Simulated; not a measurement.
# Si3H4O at 2 levels of theory: results, times and hardware

Si3H4O (SMILES [SiH2]=[Si]O[SiH2+]) has 8 atoms, and is taken here with a charge of +1 and with spin multiplicity 2. A run at the r²SCAN-D4/def2-SVP level (88 basis functions) finished in 2.8 s, on 2 threads of an Intel Xeon Platinum 8259CL (Cascade Lake). Every run below took under ten seconds.

Neighbour distances: Si–Si 2.25 Å, Si–O 1.57 to 1.74 Å, Si–H 1.44 to 1.48 Å. Single points, computed with an electronic-structure code. Settings: unrestricted. Each one ran with 2 threads of an Intel Xeon Platinum 8259CL (Cascade Lake).

| Method | Basis | Energy (hartree) | Wall time | Notes |
| --- | --- | --- | --- | --- |
| r²SCAN-D4 | def2-SVP (88 functions) | −945.31793 | 2.8 s | no search from other starts |
| HF | STO-3G (36 functions) | −932.72066 | 1.0 s |  |

No cost ratio is given, since the runs differ in settings. ⟨S²⟩ of the unrestricted determinant reaches 0.91, against 0.75 for a pure spin state.

The r²SCAN-D4/def2-SVP run was launched with `dft run input.yaml --threads 2 --pin off --max-ram 4350MiB --events-out events.jsonl --progress --plain --runs-dir runs`.

Times are wall-clock times, each measured once on a shared host, where other jobs can slow it. The times of the program are those of a development build of December 2026. Unless noted, its times include a search for a lower state from other starts. Results belong to these settings; their convergence is not shown here.
